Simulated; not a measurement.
# What PBE and RPA@PBE cost for TiAl5

TiAl5 has 6 atoms, and is taken here with a charge of −1 and with spin multiplicity 1. A run at the RPA@PBE/def2-TZVPD level (263 basis functions) needed 49 s, on 4 threads of an Arm Neoverse V1, building on an earlier run. Every run below took under five minutes.

Neighbour distances: Ti–Al 2.46 to 2.61 Å, Al–Al 2.65 Å. Single points, computed with an electronic-structure code. Settings: no search from other starts. Each run used 4 threads of an Arm Neoverse V1.

| Method | Basis | Energy (hartree) | Correlation energy (hartree) | HOMO–LUMO gap (eV) | Wall time | Notes |
| --- | --- | --- | --- | --- | --- | --- |
| PBE-D4 | def2-TZVPD (263 functions) | −2060.76478 | – | 0.47 | 6.5 s | started from an earlier run; also forces |
| B97M-V | def2-TZVPD (263 functions) | −2061.10108 | – | 0.61 | 25 s | started from an earlier run |
| r²SCAN-D4 | def2-TZVPD (263 functions) | −2061.44420 | – | 0.59 | 14 s | started from an earlier run |
| HF | STO-3G (63 functions) | −2034.10047 | – | 5.81 | 0.70 s |  |
| LC-ωPBE | def2-TZVPD (263 functions) | −2060.85345 | – | 5.14 | 26 s | started from an earlier run |
| PBE0-D4 | def2-TZVPD (263 functions) | −2060.83253 | – | 1.70 | 12 s | started from an earlier run |
| ωB97M-V | def2-TZVPD (263 functions) | −2061.41564 | – | 4.88 | 2.3 min | started from an earlier run |
| RPA@PBE | def2-TZVPD (263 functions) | −2059.05093 | −1.37476 | – | 49 s | 30 frozen orbitals; started from an earlier run |

No ratio to PBE-D4/def2-TZVPD is drawn for the higher levels, since the runs differ in settings. The highest filled level lies above zero in at least one run, where the extra charge is then held only by the finite basis.

The RPA@PBE/def2-TZVPD run was launched with `dft run in.yaml --threads 4 --pin off --events-out ev --progress --plain --max-ram 4787MiB`.

Each time is the wall time of a single run on a host shared with other jobs, which makes it rough. The program was a development build of December 2026, and later builds may differ in speed. Results belong to these settings; their convergence is not shown here.
